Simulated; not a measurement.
Si3H6O9 at 3 levels of theory: results, times and hardware

Si3H6O9 has 18 atoms, and is taken here as neutral and with spin multiplicity 1. A run at the PBE0-D4/def2-TZVP level (426 basis functions) took 22 s, on 4 threads of an Arm Neoverse V1, building on an earlier run.

Neighbour distances: Si–O 1.66 to 1.75 Å, O–O 1.44 to 1.50 Å, Si–H 1.48 to 1.50 Å, O–H 0.98 Å. Single points, computed with an electronic-structure code. Settings: def2-TZVP (426 functions); no search from other starts; started from an earlier run. Hardware for each run: 4 threads of an Arm Neoverse V1.

Method     Energy (hartree)  HOMO–LUMO gap (eV)  Dipole (D)  Wall time  Notes
PBE-D4     −1548.16007       3.49                1.50        11 s       also forces
r²SCAN-D4  −1548.87090       4.10                –           17 s
PBE0-D4    −1548.17524       6.69                –           22 s

No ratio to PBE-D4 is drawn for r²SCAN-D4 or PBE0-D4, since the runs differ in settings.

The PBE0-D4 run was launched with:
    dft run in.yaml --threads 4 --pin off --events-out ev --progress --plain --max-ram 6963MiB

Times are wall-clock times, each measured once on a host shared with other jobs, which makes it rough. The program was a development build of December 2026, and later builds may differ in speed. The results hold for the settings shown, and need not be converged.
